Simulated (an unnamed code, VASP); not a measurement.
# The cost of calculations on Ca3GeSb

The system is a crystal of composition Ca3GeSb. A relaxation of cell and atoms at the r²SCAN level (5 atoms, 4×4×4 k mesh) finished in 69 s in the unnamed code, on 1 thread of an Arm Neoverse V1.

Starting cell: 5 atoms, space group Pm-3m, edges of 5.099 Å, angles of 90°, 26.51 Å³ per atom. Relaxation of cell and atoms, run with the unnamed code. Settings: plane waves to 500 eV with PAW; a 4×4×4 k mesh; no spin polarisation. r²SCAN took 69 s on 1 thread of an Arm Neoverse V1. Result: relaxed volume 38.68 Å³/atom, no gap.

Another cell: 5 atoms, space group Pm-3m, edges of 5.720 Å, angles of 90°, 37.43 Å³ per atom. Single point, computed with VASP 6.6.1. Settings: plane waves to 500 eV with PAW (Ca_sv, Ge_d, Sb); a 4×4×4 k mesh; no spin polarisation; PBEsol. Result: no gap, pressure 0.2 GPa.

The r²SCAN run was launched with `dft run input.yaml --threads 1 --pin off --max-ram 2560MiB --backend cpu --events-out ev --progress --plain --runs-dir out`.

Each time is the wall time of a single run on a host shared with other jobs, which makes it rough. The unnamed code was a development build of December 2026, and later builds may differ in speed. The results hold for the settings shown, and need not be converged.
